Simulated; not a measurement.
# The cost of calculations on C5H4F2N2

C5H4F2N2 (SMILES FC(F)c1cnccn1) has 13 atoms, and is taken here as neutral and with spin multiplicity 1. A run at the CCSD(T)/def2-SVP level (146 basis functions) needed 58 s, on 4 threads of an Arm Neoverse V1.

Neighbour distances: C–F 1.37 Å, C–N 1.34 Å, C–C 1.41 to 1.51 Å, C–H 1.10 to 1.11 Å. Single points, computed with an electronic-structure code. Each one ran with 4 threads of an Arm Neoverse V1.

| Method | Basis | Energy (hartree) | Correlation energy (hartree) | Wall time | Notes |
| --- | --- | --- | --- | --- | --- |
| MP2 | def2-TZVPP (335 functions) | −501.29138 | −1.66934 | 15 s | 9 frozen orbitals |
| CCSD(T) | def2-SVP (146 functions) | −500.44888 | −1.41336 | 58 s | 9 frozen orbitals |

No ratio is drawn from the two times, since the runs differ in settings.

Another geometry was used too. Neighbour distances: C–F 1.36 Å, C–N 1.32 to 1.33 Å, C–C 1.39 to 1.51 Å, C–H 1.08 to 1.10 Å. Single point, computed with an electronic-structure code. Settings: def2-SVP (146 functions); no search from other starts. r²SCAN-D4 took 2.6 s on 4 threads of an Arm Neoverse V1. Result: energy −501.47990 hartree.

The CCSD(T)/def2-SVP run was launched with `dft run input.yaml --threads 4 --pin off --max-ram 7830MiB --events-out events.jsonl --progress --plain --runs-dir runs`.

Each time is the wall time of a single run on a host shared with other jobs, which makes it rough. The program was a development build of December 2026, and later builds may differ in speed. Unless noted, its times include a search for a lower state from other starts. Results belong to these settings; their convergence is not shown here.
